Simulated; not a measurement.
# The cost of calculations on CHBrFSi

CHBrFSi (SMILES FC(=[SiH+])Br) has 5 atoms, and is taken here with a charge of +1 and with spin multiplicity 1. A run at the r²SCAN-D4/def2-SVP level (83 basis functions) finished in 6.6 s, on 1 thread of an Intel Xeon at 2.5 GHz (Skylake/Cascade Lake). Every run below took under ten seconds.

Neighbour distances: C–Br 1.86 Å, Si–C 1.87 Å, C–F 1.30 Å, Si–H 1.47 Å. Single points, computed with an electronic-structure code. Hardware for each run: 1 thread of an Intel Xeon at 2.5 GHz (Skylake/Cascade Lake).

| Method | Basis | Energy (hartree) | HOMO–LUMO gap (eV) | Wall time | Notes |
| --- | --- | --- | --- | --- | --- |
| r²SCAN-D4 | def2-SVP (83 functions) | −3001.17342 | 2.35 | 6.6 s | no search from other starts |
| HF | STO-3G (38 functions) | −2965.99786 | – | 1.7 s |  |

No cost ratio is given, since the runs differ in settings. A busy host probably lengthened the run of r²SCAN-D4/def2-SVP.

The r²SCAN-D4/def2-SVP run was launched with `dft run input.yaml --threads 1 --pin off --max-ram 2610MiB --events-out events.jsonl --progress --plain --runs-dir runs`.

Times are wall-clock times, each measured once on a host shared with other jobs, which makes it rough. The program was a development build of December 2026, and later builds may differ in speed. Unless noted, its times include a search for a lower state from other starts. The results hold for the settings shown, and need not be converged.
